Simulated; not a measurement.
# What PBE and PBE0 cost for FeBr2

FeBr2 has 3 atoms, and is taken here with a charge of −1 and with spin multiplicity 2. A run at the PBE0-D4/def2-TZVPD level (162 basis functions) needed 14 s, on 4 threads of an AMD EPYC 9R45 (Zen 5), building on an earlier run.

Neighbour distances: Fe–Br 2.21 Å. Single points, run with an electronic-structure code. Settings: def2-TZVPD (162 functions); unrestricted; no search from other starts; started from an earlier run. Each one ran with 4 threads of an AMD EPYC 9R45 (Zen 5).
- PBE-D4: 15 s; energy −6411.18991 hartree
- r²SCAN-D4: 15 s; energy −6412.14676 hartree
- PBE0-D4: 14 s; energy −6411.36786 hartree

No ratio to PBE-D4 is drawn for r²SCAN-D4 or PBE0-D4, because of a start from an earlier run. The highest filled level lies above zero in at least one run, where the extra charge is then held only by the finite basis. ⟨S²⟩ of the unrestricted determinant reaches 1.76, against 0.75 for a pure spin state.

The PBE0-D4 run was launched with `dft run in.yaml --threads 4 --pin off --events-out ev --progress --plain --max-ram 3916MiB`.

Times are wall-clock times, each measured once on a shared host, where other jobs can slow it. The program was a development build of December 2026, and later builds may differ in speed. The results hold for the settings shown, and need not be converged.
